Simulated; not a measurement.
How long does HSE06 take for Y2Cu30I32?

The system is a supercell of composition Y2Cu30I32. A run at the HSE06 level (64 atoms, 1×1×1 shifted k mesh) took 66 s, on one NVIDIA GB200 GPU and 8 threads of an Arm Neoverse V2.

Cell: 64 atoms, edges of 11.882 Å, angles of 90°, 26.21 Å³ per atom. Single point with forces, populations and analysis of states, run with an electronic-structure code. Settings: plane waves to 420 eV with PAW; a 1×1×1 shifted k mesh; no spin polarisation; symmetry off. HSE06 took 66 s on one NVIDIA GB200 GPU and 8 threads of an Arm Neoverse V2. Result: gap 1.22 eV, largest force 0.281 eV/Å.

Starting cell: 64 atoms, edges of 11.882 Å, angles of 90°, 26.21 Å³ per atom. Its atoms' positions may differ from those above. Relaxation of the atoms, run with an electronic-structure code. Further output: populations. Settings: plane waves to 420 eV with PAW; a 1×1×1 shifted k mesh; no spin polarisation; symmetry off. PBEsol took 27 s on one NVIDIA GB200 GPU and 8 threads of an Arm Neoverse V2. Result: gap 0.60 eV.

The HSE06 run was launched with:
    dft run in.yaml --threads 8 --pin off --max-ram 118750MiB --runs-dir r --events-out ev --progress --plain --backend cuda --devices 0, --max-vram 170GiB

Each time is the wall time of a single run on a host shared with other jobs, which makes it rough. Other jobs may have used the GPU too. The times of the program are those of a development build of December 2026. Gaps lie between the cell's highest filled and lowest empty level on the k mesh. Results belong to these settings; their convergence is not shown here.
